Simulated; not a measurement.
C2H4Cl2Si at 2 levels of theory: results, times and hardware

C2H4Cl2Si (SMILES C=C(Cl)[SiH2]Cl) has 9 atoms, and is taken here as neutral and with spin multiplicity 1. A run at the r²SCAN-D4/def2-SVP level (102 basis functions) needed 4.2 s, on 2 threads of an AMD EPYC (Zen 3). Every run below took under ten seconds.

Neighbour distances include: Si–Cl 2.01 Å, C–Cl 1.74 Å, Si–C 1.90 Å, C–C 1.32 Å. Single points, computed with an electronic-structure code. Each run used 2 threads of an AMD EPYC (Zen 3).

Method     Basis                     Energy (hartree)  Wall time  Notes
r²SCAN-D4  def2-SVP (102 functions)  −1287.96089       4.2 s      no search from other starts
HF         STO-3G (41 functions)     −1271.92136       0.58 s

No ratio is drawn from the two times, since the runs differ in settings.

The r²SCAN-D4/def2-SVP run was launched with:
    dft run input.yaml --threads 2 --pin off --max-ram 4350MiB --events-out events.jsonl --progress --plain --runs-dir runs

Times are wall-clock times, each measured once on a host shared with other jobs, which makes it rough. The program was a development build of December 2026, and later builds may differ in speed. Unless noted, its times include a search for a lower state from other starts. The results hold for the settings shown, and need not be converged.
